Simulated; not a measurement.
# C2HOS at 6 levels of theory: results, times and hardware

C2HOS has 5 atoms, and is taken here as neutral and with spin multiplicity 2. A run at the CCSD(T)/def2-TZVPP level (149 basis functions) took 62 s, on 2 threads of an Intel Xeon Platinum 8259CL (Cascade Lake).

Neighbour distances: C–S 1.61 Å, C–O 1.29 Å, C–C 1.23 Å, O–H 0.97 Å. Single points, run with an electronic-structure code. Settings: def2-TZVPP (149 functions); unrestricted. Each run used 2 threads of an Intel Xeon Platinum 8259CL (Cascade Lake).
- PBE-D4: 4.2 s; energy −549.86441 hartree
- r²SCAN-D4: 7.5 s; energy −550.09123 hartree
- B3LYP-D4: 6.0 s; energy −550.22138 hartree
- PBE0-D4: 7.5 s; energy −549.88816 hartree
- ωB97M-V: 23 s; energy −550.12637 hartree
- CCSD(T) (8 frozen orbitals): 62 s; energy −549.41849 hartree, correlation energy −0.73293 hartree

No ratio to PBE-D4 is drawn for the higher levels, because of different settings or searches for a lower state.

The CCSD(T) run was launched with `dft run in.yaml --threads 2 --pin off --events-out ev --progress --plain --max-ram 4352MiB`.

Each time is the wall time of a single run on a shared host, where other jobs can slow it. The program was a development build of December 2026, and later builds may differ in speed. Unless noted, its times include a search for a lower state from other starts. The results hold for the settings shown, and need not be converged.
